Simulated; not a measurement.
# CaY: results and run times by method

The system is a crystal of composition CaY. A relaxation of cell and atoms at the r²SCAN level (2 atoms, 14×14×14 k mesh) needed 4.0 min, on 1 thread of an Arm Neoverse V2. Every run below took under five minutes.

Starting cell: 2 atoms, space group F-43m, edges of 4.750 Å, angles of 60°, 37.88 Å³ per atom. Relaxations of cell and atoms, run with an electronic-structure code. Settings: a 14×14×14 k mesh; no spin polarisation.
- PBE (plane waves to 420 eV with PAW): 2.6 min on 1 thread of an Arm Neoverse V1; relaxed volume 62.66 Å³/atom, no gap
- r²SCAN (plane waves to 500 eV with PAW; also fields on a grid): 4.0 min on 1 thread of an Arm Neoverse V2; relaxed volume 64.96 Å³/atom, no gap

No ratio is drawn from the two times, since the runs differ in hardware and settings.

The r²SCAN run was launched with `dft run input.yaml --threads 1 --pin off --max-ram 3072MiB --backend cpu --events-out ev --progress --plain --runs-dir out`.

Times are wall-clock times, each measured once on a shared host, where other jobs can slow it. The program was a development build of December 2026, and later builds may differ in speed. The results hold for the settings shown, and need not be converged.
